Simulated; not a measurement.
# The cost of calculations on La34InO54

The system is a supercell of composition La34InO54 with a charge of −3 per cell. A run at the HSE06 level (89 atoms, 1×1×1 k mesh) finished in 7.3 min, on 8 threads of an Arm Neoverse V2.

Cell: 89 atoms, edges of 11.822, 11.822 and 12.376 Å, angles of 90°, 90° and 120°, 16.83 Å³ per atom. Single points with forces, run with an electronic-structure code. Settings: no spin polarisation. Hardware for each run: 8 threads of an Arm Neoverse V2.
- PBE (plane waves to 420 eV with PAW (an earlier set); 1×1×1 shifted mesh): 43 s; gap 3.31 eV, largest force 0.044 eV/Å
- r²SCAN (plane waves to 500 eV with PAW (an earlier set); 1×1×1 mesh): 26 s; gap 3.68 eV, largest force 0.256 eV/Å
- HSE06 (plane waves to 420 eV with PAW (an earlier set); 1×1×1 mesh): 7.3 min; gap 4.67 eV, largest force 0.323 eV/Å

No ratio to PBE is drawn for r²SCAN or HSE06, since the runs differ in settings.

The HSE06 run was launched with `dft run input.yaml --threads 8 --pin off --max-ram 19783MiB --backend cpu --events-out ev --progress --plain --runs-dir out`.

Each time is the wall time of a single run on a shared host, where other jobs can slow it. The times of the program are those of a development build of December 2026. Gaps lie between the cell's highest filled and lowest empty level on the k mesh. Results belong to these settings; their convergence is not shown here.
